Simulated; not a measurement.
# Timings for C14H12Zr: PBE, RPA@PBE and more

C14H12Zr has 27 atoms, and is taken here as neutral and with spin multiplicity 1. A run at the RPA@PBE/def2-SVP level (287 basis functions) finished in 33 s, on 4 threads of an Arm Neoverse V2, building on an earlier run. Every run below took under a minute.

Neighbour distances: Zr–C 2.22 to 2.54 Å, C–C 1.24 to 1.43 Å, C–H 1.08 to 1.10 Å. Single points, computed with an electronic-structure code. Settings: no search from other starts. Each one ran with 4 threads of an Arm Neoverse V2.

| Method | Basis | Energy (hartree) | Correlation energy (hartree) | HOMO–LUMO gap (eV) | Wall time | Notes |
| --- | --- | --- | --- | --- | --- | --- |
| PBE-D4 | def2-SVP (287 functions) | −586.66107 | – | 2.94 | 9.0 s | core potential; started from an earlier run |
| r²SCAN-D4 | def2-TZVP (546 functions) | −587.63357 | – | 3.21 | 39 s | core potential; started from an earlier run |
| HF | STO-3G (109 functions) | −4033.86758 | – | 11.47 | 2.2 s |  |
| PBE0-D4 | def2-SVP (287 functions) | −586.68676 | – | 4.76 | 17 s | core potential; started from an earlier run |
| MP2 | def2-SVP (287 functions) | −585.33501 | −2.14118 | – | 19 s | 14 frozen orbitals; core potential; started from an earlier run |
| RPA@PBE | def2-SVP (287 functions) | −586.34862 | −3.27321 | – | 33 s | 14 frozen orbitals; core potential; started from an earlier run |

No ratio to PBE-D4/def2-SVP is drawn for the higher levels, because of different settings or a start from an earlier run.

The RPA@PBE/def2-SVP run was launched with `dft run in.yaml --threads 4 --pin off --events-out ev --progress --plain --max-ram 6963MiB`.

Times are wall-clock times, each measured once on a host shared with other jobs, which makes it rough. The times of the program are those of a development build of December 2026. Results belong to these settings; their convergence is not shown here.
